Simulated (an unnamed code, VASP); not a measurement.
# Sr6Zr8Bi2O24: results and run times by method

The system is a supercell of composition Sr6Zr8Bi2O24. A run at the HSE06 level (40 atoms, 1×1×1 shifted k mesh) finished in 40 s in the unnamed code, on 8 threads of an Intel Xeon 6975P-C (Granite Rapids).

Cell: 40 atoms, edges of 8.260 Å, angles of 90°, 14.09 Å³ per atom. Single point with forces, populations, fields on a grid and analysis of states, run with the unnamed code. Settings: plane waves to 420 eV with PAW; a 1×1×1 shifted k mesh; no spin polarisation; symmetry off. HSE06 took 40 s on 8 threads of an Intel Xeon 6975P-C (Granite Rapids). Result: gap 2.56 eV, largest force 0.302 eV/Å.

Cell: 40 atoms, edges of 8.260 Å, angles of 90°, 14.09 Å³ per atom. Its atoms' positions may differ from those above. Single point with forces and stress, computed with VASP 6.6.1. Settings: plane waves to 520 eV with PAW (Bi_d, O, Sr_sv, Zr_sv); a 1×1×1 shifted k mesh; no spin polarisation; symmetry off. PBEsol result: gap 1.17 eV, pressure −2.3 GPa, largest force 0.103 eV/Å.

A busy host probably lengthened the run of PBEsol.

The HSE06 run was launched with `dft run in.yaml --threads 8 --pin off --max-ram 13300MiB --runs-dir r --events-out ev --progress --plain`.

Times are wall-clock times, each measured once on a host shared with other jobs, which makes it rough. The unnamed code was a development build of December 2026, and later builds may differ in speed. Gaps lie between the cell's highest filled and lowest empty level on the k mesh. The 1×1×1 mesh is coarse, and a denser one would cost more. The results hold for the settings shown, and need not be converged.
